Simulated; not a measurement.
# The cost of calculations on Ba5Zr2N6

The system is a periodic cell of composition Ba5Zr2N6. A run at the r²SCAN level (26 atoms, 5×5×2 k mesh) finished in 3.1 min, on 2 threads of an Arm Neoverse V2.

Cell: 26 atoms, space group C2/c, edges of 6.800, 6.800 and 14.999 Å, angles of 95.2°, 95.2° and 67.3°, 24.46 Å³ per atom. Single points with forces, stress, populations, fields on a grid and field gradients, computed with an electronic-structure code. Settings: a 5×5×2 k mesh; no spin polarisation. Hardware for each run: 2 threads of an Arm Neoverse V2.

| Method | Basis | Gap (eV) | Pressure (GPa) | Largest force (eV/Å) | Wall time |
| --- | --- | --- | --- | --- | --- |
| PBE | PAW, 420 eV | 1.13 | −1.4 | 0.238 | 99 s |
| r²SCAN | PAW, 500 eV | 1.42 | −2.2 | 0.318 | 3.1 min |

No ratio is drawn from the two times, since the runs differ in settings.

The r²SCAN run was launched with `dft run input.yaml --threads 2 --pin off --max-ram 5120MiB --backend cpu --events-out ev --progress --plain --runs-dir out`.

Each time is the wall time of a single run on a host shared with other jobs, which makes it rough. The times of the program are those of a development build of December 2026. Gaps are read on the k mesh, which can miss the band edges. Results belong to these settings; their convergence is not shown here.
